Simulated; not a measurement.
# The cost of calculations on CrH

CrH has 2 atoms, and is taken here with a charge of +1 and with spin multiplicity 1. A run at the CCSDT(Q)/def2-SVP level (36 basis functions) needed 20 s, on 1 thread of an Arm Neoverse N1. Every run below took under five minutes.

Neighbour distances: Cr–H 1.56 Å. Single points, computed with an electronic-structure code. Settings: def2-SVP (36 functions). Hardware for each run: 1 thread of an Arm Neoverse N1.

| Method | Energy (hartree) | Correlation energy (hartree) | Wall time | Notes |
| --- | --- | --- | --- | --- |
| PBE | −1044.27812 | – | 21 s | unrestricted |
| revPBE | −1044.42234 | – | 26 s | unrestricted |
| r²SCAN | −1044.49885 | – | 37 s | unrestricted; also forces |
| HF | −1043.39193 | – | 5.5 s | unrestricted |
| B3LYP | −1044.54284 | – | 15 s | unrestricted |
| r²SCAN0 | −1044.47397 | – | 34 s | unrestricted |
| ωB97M-V | −1044.44112 | – | 94 s | unrestricted; also forces |
| B2PLYP | −1044.23419 | – | 25 s | 9 frozen orbitals; unrestricted |
| MP2 | −1043.39373 | −0.07437 | 2.9 s | 9 frozen orbitals |
| RPA@PBE | −1043.55348 | −0.19917 | 32 s | 9 frozen orbitals; unrestricted |
| CCSD(T) | −1043.42855 | −0.10919 | 12 s | 9 frozen orbitals; also forces |
| CCSDT(Q) | −1043.43522 | −0.11586 | 20 s | 9 frozen orbitals |

With matching settings and hardware, CCSDT(Q) took about 6.6 times as long as MP2. No ratio to MP2 is drawn for RPA@PBE or CCSD(T), since the runs differ in settings. ⟨S²⟩ of the unrestricted determinant reaches 1.99, against 0.00 for a pure spin state. CCSDT(Q) lies 6.67 millihartree below CCSD(T). The T1 diagnostic reaches 0.083, so coupled cluster is less dependable here than usual.

The CCSDT(Q) run was launched with `dft run in.yaml --threads 1 --pin off --events-out ev --progress --plain --max-ram 2393MiB`.

Each time is the wall time of a single run on a shared host, where other jobs can slow it. The program was a development build of December 2026, and later builds may differ in speed. Unless noted, its times include a search for a lower state from other starts. Results belong to these settings; their convergence is not shown here.
